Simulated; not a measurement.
# What PBE and CCSD(T) cost for Cs2H

Cs2H has 3 atoms, and is taken here with a charge of +1 and with spin multiplicity 1. A run at the CCSD(T)/def2-TZVPP level (86 basis functions) took 0.65 s, on 4 threads of an Arm Neoverse V2, building on an earlier run. Every run below took under ten seconds.

Neighbour distances: Cs–Cs 4.55 Å, Cs–H 2.68 Å. Single points, computed with an electronic-structure code. Settings: core potential. Each one ran with 4 threads of an Arm Neoverse V2.
- PBE-D4 (def2-TZVP, 64 functions; no search from other starts; started from an earlier run): 0.55 s; energy −40.76231 hartree, HOMO–LUMO gap 2.64 eV
- r²SCAN-D4 (def2-TZVP, 64 functions; no search from other starts; started from an earlier run): 1.1 s; energy −40.77327 hartree, HOMO–LUMO gap 3.32 eV
- PBE0-D4 (def2-TZVP, 64 functions): 0.60 s; energy −40.75107 hartree, HOMO–LUMO gap 4.12 eV
- CCSD(T) (def2-TZVPP, 86 functions; no frozen orbitals; no search from other starts; started from an earlier run): 0.65 s; energy −40.49729 hartree, correlation energy −0.33670 hartree

No ratio to PBE-D4/def2-TZVP is drawn for r²SCAN-D4/def2-TZVP, PBE0-D4/def2-TZVP or CCSD(T)/def2-TZVPP, because of different settings or a start from an earlier run.

The CCSD(T)/def2-TZVPP run was launched with `dft run in.yaml --threads 4 --pin off --events-out ev --progress --plain --max-ram 3916MiB`.

Each time is the wall time of a single run on a host shared with other jobs, which makes it rough. The program was a development build of December 2026, and later builds may differ in speed. Unless noted, its times include a search for a lower state from other starts. The results hold for the settings shown, and need not be converged.
